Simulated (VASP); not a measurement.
# The cost of calculations on IrTl2

The system is a crystal of composition IrTl2. A run at the HSE06 level (6 atoms, 3×3×1 k mesh) needed 15 min in VASP, with 1 MPI rank on an Intel Xeon Platinum 8488C (Sapphire Rapids).

Cell: 6 atoms, space group P-3m1, edges of 4.354, 4.354 and 10.665 Å, angles of 90°, 90° and 120°, 29.18 Å³ per atom. Single points with forces and stress, run with VASP 6.6.1. Settings: no spin polarisation.
- PBE (plane waves to 500 eV with PAW (Ir, Tl_d); 9×9×4 mesh): 8.6 min with 1 MPI rank on an AMD EPYC (Zen 5); no gap, pressure 8.6 GPa, largest force 3.038 eV/Å
- HSE06 (plane waves to 520 eV with PAW (Ir, Tl_d); 3×3×1 mesh; PRECFOCK = Fast): 15 min with 1 MPI rank on an Intel Xeon Platinum 8488C (Sapphire Rapids); no gap, pressure 6.6 GPa, largest force 2.859 eV/Å

No cost ratio is given, since the runs differ in hardware and settings. The forces show that the atoms are well away from equilibrium. The time of HSE06 includes a first step with PBE, which took 28 s.

Each step of the HSE06 run was launched with `mpirun -np 1 vasp_std > vasp.out`.

Each time is the wall time of a single run on a host shared with other jobs, which makes it rough. The 3×3×1 mesh is coarse, and a denser one would cost more. The results hold for the settings shown, and need not be converged.
